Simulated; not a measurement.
# How long does PBE0 take for CH7GaSi?

CH7GaSi has 10 atoms, and is taken here with a charge of +1 and with spin multiplicity 2. A run at the PBE0-D4/def2-TZVP level (158 basis functions) finished in 3.4 s, on 4 threads of an Arm Neoverse V2, building on an earlier run. Every run below took under ten seconds.

Neighbour distances include: Ga–C 1.97 Å, Si–C 1.88 Å, Ga–H 1.57 Å, Si–H 1.50 Å. Single points, run with an electronic-structure code. Settings: def2-TZVP (158 functions); unrestricted; no search from other starts; started from an earlier run. Each one ran with 4 threads of an Arm Neoverse V2.

| Method | Energy (hartree) | Wall time |
| --- | --- | --- |
| PBE-D4 | −2255.79879 | 2.8 s |
| r²SCAN-D4 | −2256.23864 | 6.0 s |
| PBE0-D4 | −2255.87248 | 3.4 s |

No ratio to PBE-D4 is drawn for r²SCAN-D4 or PBE0-D4, because of a start from an earlier run.

The PBE0-D4 run was launched with `dft run in.yaml --threads 4 --pin off --events-out ev --progress --plain --max-ram 3916MiB`.

Each time is the wall time of a single run on a shared host, where other jobs can slow it. The times of the program are those of a development build of December 2026. The results hold for the settings shown, and need not be converged.
